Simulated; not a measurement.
C2H4OZn: results and run times by method

C2H4OZn has 8 atoms, and is taken here as neutral and with spin multiplicity 1. A run at the CCSD(T)/def2-TZVPP level (213 basis functions) finished in 79 s, on 4 threads of an Arm Neoverse V1.

Neighbour distances: C–O 1.42 Å, C–C 1.46 Å, C–H 1.09 Å. No bond of normal length joins C2H4O and Zn, which come within 3.12 Å. Single points, run with an electronic-structure code. Each one ran with 4 threads of an Arm Neoverse V1.

Method     Basis                       Energy (hartree)  Correlation energy (hartree)  HOMO–LUMO gap (eV)  Dipole (D)  Wall time  Notes
PBE-D4     def2-TZVPP (213 functions)  −1932.80447       –                             4.45                1.86        2.0 s      also forces
r²SCAN-D4  def2-TZVPP (213 functions)  −1933.14253       –                             4.94                1.99        3.9 s      also forces
PBE0-D4    def2-TZVPP (213 functions)  −1932.82588       –                             5.82                –           2.3 s
ωB97M-V    def2-TZVPP (213 functions)  −1933.08712       –                             9.33                2.01        9.0 s      also forces
ωB97X-V    def2-TZVPP (213 functions)  −1933.02520       –                             9.53                –           6.5 s
B2PLYP     def2-TZVPP (213 functions)  −1932.84638       –                             –                   –           4.2 s      12 frozen orbitals
MP2        def2-QZVPP (391 functions)  −1931.92765       −1.14325                      –                   –           16 s       12 frozen orbitals
CCSD(T)    def2-TZVPP (213 functions)  −1931.82055       −1.08332                      –                   –           79 s       12 frozen orbitals

On like hardware and at like settings, r²SCAN-D4/def2-TZVPP took about 1.9 times as long as PBE-D4/def2-TZVPP, and ωB97M-V/def2-TZVPP about 4.5 times. No ratio to PBE-D4/def2-TZVPP is drawn for the other higher levels, since the runs differ in settings.

The CCSD(T)/def2-TZVPP run was launched with:
    dft run in.yaml --threads 4 --pin off --events-out ev --progress --plain --max-ram 10444MiB

Times are wall-clock times, each measured once on a host shared with other jobs, which makes it rough. The program was a development build of December 2026, and later builds may differ in speed. Unless noted, its times include a search for a lower state from other starts. Results belong to these settings; their convergence is not shown here.
